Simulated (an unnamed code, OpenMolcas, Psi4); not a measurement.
# The cost of calculations on Si2H5Cl

Si2H5Cl (SMILES [SiH3][SiH2]Cl) has 8 atoms, and is taken here as neutral and with spin multiplicity 3, which need not be its ground state. A run at the CCSD(T)/cc-pVDZ level (79 basis functions) needed 39 s in the unnamed code, on 1 thread of an Intel Xeon Platinum 8259CL (Cascade Lake).

Neighbour distances: Si–Cl 2.06 Å, Si–Si 2.34 Å, Si–H 1.48 to 1.49 Å. Single points, run with the unnamed code. Settings: cc-pVDZ (79 functions); unrestricted. Hardware for each run: 1 thread of an Intel Xeon Platinum 8259CL (Cascade Lake).

| Method | Energy (hartree) | Correlation energy (hartree) | Wall time | Notes |
| --- | --- | --- | --- | --- |
| BLYP | −1041.98427 | – | 15 s |  |
| PBE | −1041.51772 | – | 15 s |  |
| r²SCAN | −1041.92732 | – | 31 s |  |
| HF | −1040.08722 | – | 10 s |  |
| B3LYP | −1042.06530 | – | 17 s |  |
| PBE0 | −1041.61218 | – | 20 s |  |
| ωB97M-V | −1041.91227 | – | 2.5 min |  |
| PBE-QIDH | −1041.30847 | – | 20 s | 15 frozen orbitals |
| MP2 | −1040.42149 | −0.33427 | 10 s | 15 frozen orbitals |
| RPA@PBE | −1040.69970 | −0.65777 | 27 s | 15 frozen orbitals |
| CCSD(T) | −1040.49128 | −0.40406 | 39 s | 15 frozen orbitals |

No ratio to PBE is drawn for the higher levels, because of different settings or searches for a lower state. MP2 gives 83 % of the correlation energy of CCSD(T).

The geometry is the same as above. Single points, run with Psi4 1.11. Settings: cc-pVDZ (79 functions); unrestricted.

| Method | Energy (hartree) | Correlation energy (hartree) | Dipole (D) | Hardware | Notes |
| --- | --- | --- | --- | --- | --- |
| PBE | −1041.51772 | – | 0.91 | 1 thread, AMD EPYC 7R43 (Zen 3) |  |
| r²SCAN | −1041.92722 | – | 1.15 | 1 thread, Intel Xeon Platinum 8259CL (Cascade Lake) | also forces |
| HF | −1040.08722 | – | 2.34 | 1 thread, AMD EPYC 7R43 (Zen 3) |  |
| B3LYP | −1042.06530 | – | 1.09 | 1 thread, Intel Xeon Platinum 8259CL (Cascade Lake) | also forces |
| DSD-PBEP86 | −1041.05917 | – | – | 1 thread, AMD EPYC 7R43 (Zen 3) | 15 frozen orbitals; density fitting for correlation |
| MP2 | −1040.42149 | −0.33427 | – | 1 thread, AMD EPYC 7R43 (Zen 3) | 15 frozen orbitals |
| MP3 | −1040.46786 | −0.38064 | – | 1 thread, AMD EPYC 7R43 (Zen 3) | 15 frozen orbitals |
| CCSD(T) | −1040.49128 | −0.40406 | – | 1 thread, AMD EPYC 7R43 (Zen 3) | 15 frozen orbitals |

MP2 gives 83 % of the correlation energy of CCSD(T). The T1 diagnostic reaches 0.046, so coupled cluster is less dependable here than usual.

The geometry is the same as above. Single points, run with OpenMolcas 26.06. Settings: cc-pVDZ (79 functions). Each one ran with 1 thread of an AMD EPYC 7R43 (Zen 3).

| Method | Energy (hartree) | Dipole (D) | Notes |
| --- | --- | --- | --- |
| PBE | −1041.51772 | 0.91 | unrestricted |
| r²SCAN | −1041.92736 | 1.15 | unrestricted |
| HF | −1040.08722 | 2.34 | unrestricted |
| B3LYP | −1042.06530 | 1.09 | unrestricted |
| CCSD(T) | −1040.49128 | – | 15 frozen orbitals; restricted open-shell |

The CCSD(T) (unnamed code) run was launched with `dft run input.yaml --threads 1 --pin off --max-ram 3480MiB --events-out events.jsonl --progress --plain --runs-dir runs`.

Times are wall-clock times, each measured once on a host shared with other jobs, which makes it rough. The times of the unnamed code are those of a development build of December 2026. Unless noted, its times include a search for a lower state from other starts. The results hold for the settings shown, and need not be converged.
